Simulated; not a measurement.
# InAlH2O3Cl2 at 10 levels of theory: results, times and hardware

InAlH2O3Cl2 has 9 atoms, and is taken here as neutral and with spin multiplicity 1. A run at the CCSD(T)/def2-QZVPP level (501 basis functions) needed 3.2 min, on one NVIDIA H100 GPU and 2 threads of an AMD EPYC 7R13 (Zen 3). Every run below took under ten minutes.

Neighbour distances include: In–Cl 2.34 Å, In–Al 2.87 Å, In–O 2.04 to 2.33 Å, Al–O 1.68 to 1.75 Å. Single points, run with an electronic-structure code. Settings: core potential.

| Method | Basis | Energy (hartree) | Dipole (D) | Wall time | Hardware | Notes |
| --- | --- | --- | --- | --- | --- | --- |
| LDA | def2-TZVPP | −1574.35407 | 4.96 | 10 s | 8 threads, Intel Xeon at 2.5 GHz (Skylake/Cascade Lake) | also forces |
| PBE-D4 | def2-TZVPP | −1579.55221 | 4.95 | 12 s | 8 threads, Intel Xeon at 2.5 GHz (Skylake/Cascade Lake) | also forces |
| B97M-V | def2-TZVPP | −1579.93037 | 5.05 | 26 s | 8 threads, Intel Xeon at 2.5 GHz (Skylake/Cascade Lake) | also forces |
| r²SCAN-D4 | def2-TZVPP | −1580.17889 | 5.07 | 16 s | 8 threads, Intel Xeon at 2.5 GHz (Skylake/Cascade Lake) | also forces |
| B3LYP-D4 | def2-TZVPP | −1580.42247 | 5.00 | 22 s | 8 threads, Intel Xeon at 2.5 GHz (Skylake/Cascade Lake) | also forces |
| PBE0-D4 | def2-TZVPP | −1579.64187 | 5.03 | 20 s | 8 threads, Intel Xeon at 2.5 GHz (Skylake/Cascade Lake) | also forces |
| ωB97M-V | def2-TZVPP | −1580.13065 | 5.03 | 34 s | 8 threads, Intel Xeon at 2.5 GHz (Skylake/Cascade Lake) | also forces |
| PBE-QIDH | def2-TZVPP | −1579.15511 | – | 22 s | 8 threads, Intel Xeon at 2.5 GHz (Skylake/Cascade Lake) |  |
| MP2 | def2-TZVPP | −1577.78481 | – | 22 s | 8 threads, Intel Xeon at 2.5 GHz (Skylake/Cascade Lake) |  |
| CCSD(T) | def2-TZVPP | −1577.86311 | – | 5.3 min | 8 threads, Intel Xeon Platinum 8259CL (Cascade Lake) |  |
| CCSD(T) | def2-QZVPP (501 functions) | −1578.18320 | – | 3.2 min | 1 × NVIDIA H100 + 2 threads, AMD EPYC 7R13 (Zen 3) |  |

With matching settings and hardware, ωB97M-V/def2-TZVPP took about 1.3 times as long as B97M-V/def2-TZVPP. No ratio to B97M-V/def2-TZVPP is drawn for the other higher levels, because of different hardware or settings or possibly different loads on the hosts.

The CCSD(T)/def2-TZVPP run was launched with `dft run input.yaml --threads 8 --pin off --max-ram 18432MiB --backend cpu --events-out ev --progress --plain --runs-dir out`.

Times are wall-clock times, each measured once on a host shared with other jobs, which makes it rough. Other jobs may have used the GPU too. The program was a development build of December 2026, and later builds may differ in speed. Unless noted, its times include a search for a lower state from other starts. The results hold for the settings shown, and need not be converged.
